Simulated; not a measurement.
# Timings for C3H2F2O: HF and r²SCAN

C3H2F2O (SMILES FC1=COC1F) has 8 atoms, and is taken here as neutral and with spin multiplicity 1. A run at the r²SCAN-D4/def2-SVP level (94 basis functions) needed 1.7 s, on 2 threads of an Arm Neoverse V1. Every run below took under ten seconds.

Neighbour distances: C–F 1.33 to 1.34 Å, C–O 1.39 to 1.43 Å, C–C 1.33 to 1.51 Å, C–H 1.07 to 1.10 Å. Single points, run with an electronic-structure code. Each one ran with 2 threads of an Arm Neoverse V1.
- r²SCAN-D4 (def2-SVP, 94 functions; no search from other starts): 1.7 s; energy −389.84692 hartree
- HF (STO-3G, 32 functions): 0.14 s; energy −383.20955 hartree

No cost ratio is given, since the runs differ in settings.

The r²SCAN-D4/def2-SVP run was launched with `dft run input.yaml --threads 2 --pin off --max-ram 4350MiB --events-out events.jsonl --progress --plain --runs-dir runs`.

Times are wall-clock times, each measured once on a shared host, where other jobs can slow it. The times of the program are those of a development build of December 2026. Unless noted, its times include a search for a lower state from other starts. Results belong to these settings; their convergence is not shown here.
